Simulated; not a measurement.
Mo18AsHS35: results and run times by method

The system is a supercell of composition Mo18AsHS35 with a charge of +1 per cell. A run at the HSE06 level (55 atoms, 1×1×1 shifted k mesh) finished in 3.3 min, on 8 threads of an Intel Xeon 6975P-C (Granite Rapids), building on an earlier run. Every run below took under five minutes.

Cell: 55 atoms, edges of 9.367, 9.367 and 12.083 Å, angles of 90°, 90° and 120°, 16.69 Å³ per atom. Single points with forces, computed with an electronic-structure code. Settings: a 1×1×1 shifted k mesh; spin-polarised; total moment held. Each run used 8 threads of an Intel Xeon 6975P-C (Granite Rapids).

Method  Basis                         Gap (eV)  Largest force (eV/Å)  Net moment (μB)  Wall time  Notes
PBE     PAW (an earlier set), 550 eV  0.05      0.012                 1.00             16 s
r²SCAN  PAW (an earlier set), 500 eV  0.08      0.418                 1.00             28 s
HSE06   PAW (an earlier set), 420 eV  –         0.596                 –                3.3 min    started from an earlier run; also populations, field gradients and analysis of states

No ratio to PBE is drawn for r²SCAN or HSE06, since the runs differ in settings. At one k point in this cell, the results of HSE06 may be off.

The HSE06 run was launched with:
    dft run input.yaml --threads 8 --pin off --max-ram 18841MiB --backend cpu --events-out ev --progress --plain --runs-dir out

Times are wall-clock times, each measured once on a host shared with other jobs, which makes it rough. The times of the program are those of a development build of December 2026. With spin, its times can include a search for a lower state. Gaps lie between the cell's highest filled and lowest empty level on the k mesh. The 1×1×1 mesh is coarse, and a denser one would cost more. The results hold for the settings shown, and need not be converged.
